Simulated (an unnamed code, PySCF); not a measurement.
# CH5ClSeSi at 12 levels of theory: results, times and hardware

CH5ClSeSi (SMILES C[Se][SiH2]Cl) has 9 atoms, and is taken here as neutral and with spin multiplicity 1.

Neighbour distances include: Si–Se 2.25 Å, C–Se 1.96 Å, Si–Cl 2.06 Å, Si–H 1.48 Å. Single points, run with PySCF 2.14.0. Each one ran with 1 thread of an Intel Xeon at 2.5 GHz (Skylake/Cascade Lake).

| Method | Basis | Energy (hartree) | Correlation energy (hartree) | HOMO–LUMO gap (eV) | Dipole (D) | Wall time | Notes |
| --- | --- | --- | --- | --- | --- | --- | --- |
| BLYP | aug-cc-pVDZ (158 functions) | −3192.39885 | – | 4.34 | 1.49 | 3.9 min | also forces |
| TPSS | cc-pVTZ (211 functions) | −3192.51295 | – | 4.85 | 1.51 | 17 min | also forces |
| HF | def2-SVP (107 functions) | −3188.56479 | – | 12.96 | 1.57 | 32 s | also forces |
| B3LYP | 6-31G* (98 functions) | −3192.17214 | – | 6.19 | 1.70 | 1.8 min | Cartesian functions; also forces |
| PBE0 | def2-SVP (107 functions) | −3191.26279 | – | 6.81 | 1.48 | 86 s | also forces |
| B2PLYP | def2-TZVP (183 functions) | −3191.79695 | – | – | – | 2.2 min | 20 frozen orbitals |
| G₀W₀@BP86 | ANO-RCC-VDZP (102 functions) | – | – | 9.73 | – | 5.4 min | sfX2C |
| CCSD | 3-21G (67 functions) | −3174.05483 | −0.27772 | – | – | 9.3 s | 20 frozen orbitals |

With matching settings and hardware, PBE0/def2-SVP took about 2.7 times as long as HF/def2-SVP. No ratio to HF/def2-SVP is drawn for the other higher levels, since the runs differ in settings. The GW gap is that between quasiparticle levels.

The geometry is the same as above. Single points, run with the unnamed code. Settings: cc-pVDZ (102 functions). Each one ran with 1 thread of an Arm Neoverse V1.

| Method | Energy (hartree) | Correlation energy (hartree) | HOMO–LUMO gap (eV) | Notes |
| --- | --- | --- | --- | --- |
| PBE | −3191.63613 | – | 4.67 |  |
| r²SCAN | −3192.30691 | – | 5.18 |  |
| HF | −3189.10012 | – | 12.81 |  |
| PBE0 | −3191.79537 | – | 6.72 |  |
| MP2 | −3189.61127 | −0.51115 | – | 20 frozen orbitals |
| CCSD(T) | −3189.67965 | −0.57953 | – | 20 frozen orbitals |

MP2 gives 88 % of the correlation energy of CCSD(T).

The CCSD(T)/cc-pVDZ run was launched with `dft run molecule.yaml --threads 1 --pin off --max-ram 2610MiB --events-out events.jsonl --progress --plain --runs-dir runs`.

Each time is the wall time of a single run on a host shared with other jobs, which makes it rough. The results hold for the settings shown, and need not be converged.
